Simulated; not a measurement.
# Timings for C4H7Cl: BLYP, CCSD(T) and more

C4H7Cl (SMILES C=C(Cl)CC) has 12 atoms, and is taken here as neutral and with spin multiplicity 1. A run at the CCSD(T)/def2-TZVPP level (264 basis functions) needed 3.0 min, on 4 threads of an Arm Neoverse V1.

Neighbour distances: C–Cl 1.74 Å, C–C 1.32 to 1.52 Å, C–H 1.08 to 1.10 Å. Single points, run with an electronic-structure code. Each run used 4 threads of an Arm Neoverse V1.

| Method | Basis | Energy (hartree) | Correlation energy (hartree) | HOMO–LUMO gap (eV) | Dipole (D) | Wall time | Notes |
| --- | --- | --- | --- | --- | --- | --- | --- |
| BLYP-D4 | def2-TZVPP (264 functions) | −616.82575 | – | 5.05 | – | 2.3 s |  |
| revPBE-D4 | def2-TZVPP (264 functions) | −616.79307 | – | 5.11 | – | 2.3 s |  |
| B97M-V | def2-TZVPP (264 functions) | −616.78137 | – | 5.63 | – | 10 s |  |
| r²SCAN-D4 | def2-TZVPP (264 functions) | −616.76715 | – | 5.52 | 1.62 | 5.0 s | also forces |
| CAM-B3LYP-D4 | def2-TZVPP (264 functions) | −616.82260 | – | 9.68 | – | 3.6 s |  |
| HSE06-D4 | def2-TZVPP (264 functions) | −616.53775 | – | 6.46 | – | 3.4 s |  |
| PBE0-D4 | def2-TZVPP (264 functions) | −616.55579 | – | 7.24 | – | 3.1 s |  |
| PBE-QIDH | def2-TZVPP (264 functions) | −616.44176 | – | – | – | 6.0 s | 9 frozen orbitals |
| MP2 | def2-QZVPP (508 functions) | −616.04743 | −0.92835 | – | – | 27 s | 9 frozen orbitals |
| RPA@PBE | def2-TZVPP (264 functions) | −616.48712 | −1.43763 | – | – | 5.5 s | 9 frozen orbitals |
| CCSD(T) | def2-TZVPP (264 functions) | −616.05714 | −0.95788 | – | – | 3.0 min | 9 frozen orbitals |

On like hardware and at like settings, PBE-QIDH/def2-TZVPP took about 2.7 times as long as BLYP-D4/def2-TZVPP, RPA@PBE/def2-TZVPP about 2.4 times and CCSD(T)/def2-TZVPP about 80 times. No ratio to BLYP-D4/def2-TZVPP is drawn for r²SCAN-D4/def2-TZVPP or MP2/def2-QZVPP, since the runs differ in settings.

The CCSD(T)/def2-TZVPP run was launched with `dft run in.yaml --threads 4 --pin off --events-out ev --progress --plain --max-ram 10444MiB`.

Each time is the wall time of a single run on a shared host, where other jobs can slow it. The program was a development build of December 2026, and later builds may differ in speed. Unless noted, its times include a search for a lower state from other starts. Results belong to these settings; their convergence is not shown here.
